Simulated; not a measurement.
Timings for C2H4AlF2NO: LDA and B3LYP

C2H4AlF2NO has 11 atoms, and is taken here as neutral and with spin multiplicity 1. A geometry optimisation at the B3LYP-D4/def2-SVP level (122 basis functions) finished in 37 s, on 2 threads of an Arm Neoverse V2.

Neighbour distances at the start include: Al–O 1.85 Å, Al–N 1.94 Å, Al–C 1.97 to 2.41 Å, C–F 1.35 to 1.46 Å. Geometry optimisations, run with an electronic-structure code.

Method    Basis                     Energy (hartree)  Dipole (D)  Wall time  Hardware
LDA       6-31G* (117 functions)    −646.75796        4.81        26 s       2 threads, Arm Neoverse V1
B3LYP-D4  def2-SVP (122 functions)  −650.43659        5.34        37 s       2 threads, Arm Neoverse V2

No ratio is drawn from the two times, since the runs differ in hardware and settings.

The B3LYP-D4/def2-SVP run was launched with:
    dft run input.yaml --threads 2 --pin off --max-ram 3072MiB --backend cpu --events-out ev --progress --plain --runs-dir out

Each time is the wall time of a single run on a shared host, where other jobs can slow it. The times of the program are those of a development build of December 2026. Unless noted, its times include a search for a lower state from other starts. The results hold for the settings shown, and need not be converged.
